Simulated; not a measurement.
# How long does CCSD(T) take for Si2H3S2?

Si2H3S2 (SMILES [SiH3]S[Si-]=S) has 7 atoms, and is taken here with a charge of −1 and with spin multiplicity 1. A run at the CCSD(T)/def2-SVPD level (126 basis functions) took 7.2 s, on 2 threads of an Intel Xeon Platinum 8488C (Sapphire Rapids).

Neighbour distances: Si–S 2.06 to 2.33 Å, Si–H 1.50 to 1.52 Å. Single points, computed with an electronic-structure code. Each run used 2 threads of an Intel Xeon Platinum 8488C (Sapphire Rapids).

| Method | Basis | Energy (hartree) | Correlation energy (hartree) | Wall time | Notes |
| --- | --- | --- | --- | --- | --- |
| MP2 | def2-TZVPPD (249 functions) | −1375.42720 | −0.59669 | 7.2 s | 20 frozen orbitals |
| CCSD(T) | def2-SVPD (126 functions) | −1374.92758 | −0.55914 | 7.2 s | 20 frozen orbitals |

No cost ratio is given, since the runs differ in settings.

Another geometry was used too. Neighbour distances: Si–S 2.03 to 2.37 Å, Si–H 1.46 to 1.47 Å. Single point, computed with an electronic-structure code. Settings: def2-SVPD (126 functions); no search from other starts. r²SCAN-D4 took 1.7 s on 2 threads of an Intel Xeon Platinum 8488C (Sapphire Rapids). Result: energy −1376.78673 hartree, HOMO–LUMO gap 2.63 eV.

The CCSD(T)/def2-SVPD run was launched with `dft run input.yaml --threads 2 --pin off --max-ram 4350MiB --events-out events.jsonl --progress --plain --runs-dir runs`.

Each time is the wall time of a single run on a shared host, where other jobs can slow it. The times of the program are those of a development build of December 2026. Unless noted, its times include a search for a lower state from other starts. The results hold for the settings shown, and need not be converged.
